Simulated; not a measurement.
# The cost of calculations on TiBr3

The system is a crystal of composition TiBr3. A run at the r²SCAN level (8 atoms, 6×6×6 k mesh) needed 3.5 min, on 1 thread of an Intel Xeon Platinum 8488C (Sapphire Rapids). Every run below took under five minutes.

Cell: 8 atoms, space group P6_3/mcm, edges of 7.494, 7.494 and 5.990 Å, angles of 90°, 90° and 120°, 36.42 Å³ per atom. Single points with forces, stress and populations, computed with an electronic-structure code. Settings: a 6×6×6 k mesh; spin-polarised. Each one ran with 1 thread of an Intel Xeon Platinum 8488C (Sapphire Rapids).
- PBE (plane waves to 420 eV with PAW; started from an earlier run; also bands on a path, DOS and Bader charges): 3.3 min; no gap, pressure 0.0 GPa, largest force 0.000 eV/Å, net moment 0.33 μB
- r²SCAN (plane waves to 500 eV with PAW): 3.5 min; no gap, pressure −0.6 GPa, largest force 0.059 eV/Å, net moment 0.33 μB

No ratio is drawn from the two times, since the runs differ in settings.

The r²SCAN run was launched with `dft run input.yaml --threads 1 --pin off --max-ram 2560MiB --backend cpu --events-out ev --progress --plain --runs-dir out`.

Times are wall-clock times, each measured once on a shared host, where other jobs can slow it. The program was a development build of December 2026, and later builds may differ in speed. With spin, its times can include a search for a lower state. Some runs may not have reached the lowest state. The results hold for the settings shown, and need not be converged.
